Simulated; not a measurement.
B18N17Cl at 3 levels of theory: results, times and hardware

The system is a supercell of composition B18N17Cl with a charge of +1 per cell. A run at the HSE06 level (36 atoms, 1×1×1 shifted k mesh) needed 36 s, on 8 threads of an Arm Neoverse V1, building on an earlier run.

Cell: 36 atoms, edges of 7.465, 7.465 and 6.495 Å, angles of 90°, 90° and 120°, 8.71 Å³ per atom. Single points with forces, run with an electronic-structure code. Settings: a 1×1×1 shifted k mesh; spin-polarised; total moment held. Each run used 8 threads of an Arm Neoverse V1.

Method  Basis                         Gap (eV)  Largest force (eV/Å)  Net moment (μB)  Wall time  Notes
PBE     PAW (an earlier set), 550 eV  1.09      0.032                 1.00             5.3 s
r²SCAN  PAW (an earlier set), 500 eV  1.62      0.324                 1.00             8.6 s
HSE06   PAW (an earlier set), 420 eV  2.22      0.321                 1.00             36 s       started from an earlier run; also populations, field gradients and analysis of states

No ratio to PBE is drawn for r²SCAN or HSE06, since the runs differ in settings.

The HSE06 run was launched with:
    dft run input.yaml --threads 8 --pin off --max-ram 19783MiB --backend cpu --events-out ev --progress --plain --runs-dir out

Each time is the wall time of a single run on a host shared with other jobs, which makes it rough. The program was a development build of December 2026, and later builds may differ in speed. With spin, its times can include a search for a lower state. Gaps lie between the cell's highest filled and lowest empty level on the k mesh. The 1×1×1 mesh is coarse, and a denser one would cost more. The results hold for the settings shown, and need not be converged.
